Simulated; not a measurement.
# The cost of calculations on SnTe3

The system is a crystal of composition SnTe3. A run at the r²SCAN level (4 atoms, 8×8×6 k mesh) finished in 16 s, on 1 thread of an Intel Xeon 6975P-C (Granite Rapids). Every run below took under a minute.

Cell: 4 atoms, space group P4/mmm, edges of 4.491, 4.491 and 6.524 Å, angles of 90°, 32.90 Å³ per atom. Single points with forces and stress, run with an electronic-structure code. Settings: an 8×8×6 k mesh; no spin polarisation. Each run used 1 thread of an Intel Xeon 6975P-C (Granite Rapids).
- PBE (plane waves to 420 eV with PAW; also bands on a path, DOS, Bader charges and populations): 45 s; no gap, pressure 0.0 GPa
- r²SCAN (plane waves to 500 eV with PAW): 16 s; no gap, pressure −0.7 GPa

No ratio is drawn from the two times, since the runs differ in settings.

The r²SCAN run was launched with `dft run input.yaml --threads 1 --pin off --max-ram 2560MiB --backend cpu --events-out ev --progress --plain --runs-dir out`.

Times are wall-clock times, each measured once on a shared host, where other jobs can slow it. The program was a development build of December 2026, and later builds may differ in speed. The results hold for the settings shown, and need not be converged.
